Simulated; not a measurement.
What PBE and RPA@PBE cost for C8Cd

C8Cd has 9 atoms, and is taken here with a charge of −1 and with spin multiplicity 2. A run at the RPA@PBE/def2-TZVPD level (336 basis functions) needed 31 s, on 4 threads of an Arm Neoverse V2, building on an earlier run. Every run below took under five minutes.

Neighbour distances: Cd–C 2.14 to 2.61 Å, C–C 1.28 to 1.38 Å. Single points, computed with an electronic-structure code. Settings: unrestricted; no search from other starts. Each one ran with 4 threads of an Arm Neoverse V2.

Method     Basis                       Energy (hartree)  Correlation energy (hartree)  Wall time  Notes
PBE-D4     def2-TZVPD (336 functions)  −472.09080        –                             13 s       core potential; started from an earlier run; also forces
revPBE-D4  def2-TZVPD (336 functions)  −472.46983        –                             12 s       core potential; started from an earlier run
B97M-V     def2-TZVPD (336 functions)  −472.45863        –                             43 s       core potential; started from an earlier run
r²SCAN-D4  def2-TZVPD (336 functions)  −472.33182        –                             53 s       core potential; started from an earlier run
HF         STO-3G (67 functions)       −5710.34077       –                             1.2 s
B3LYP-D4   def2-TZVPD (336 functions)  −472.51744        –                             64 s       core potential; started from an earlier run
PBE0-D4    def2-TZVPD (336 functions)  −472.06236        –                             72 s       core potential; started from an earlier run
MP2        def2-TZVPD (336 functions)  −471.22342        −1.61968                      34 s       8 frozen orbitals; core potential; started from an earlier run
RPA@PBE    def2-TZVPD (336 functions)  −471.97869        −2.51722                      31 s       8 frozen orbitals; core potential; started from an earlier run

No ratio to PBE-D4/def2-TZVPD is drawn for the higher levels, since the runs differ in settings. The highest filled level lies above zero in at least one run, where the extra charge is then held only by the finite basis. ⟨S²⟩ of the unrestricted determinant reaches 2.54, against 0.75 for a pure spin state.

The RPA@PBE/def2-TZVPD run was launched with:
    dft run in.yaml --threads 4 --pin off --events-out ev --progress --plain --max-ram 4787MiB

Each time is the wall time of a single run on a shared host, where other jobs can slow it. The times of the program are those of a development build of December 2026. The results hold for the settings shown, and need not be converged.
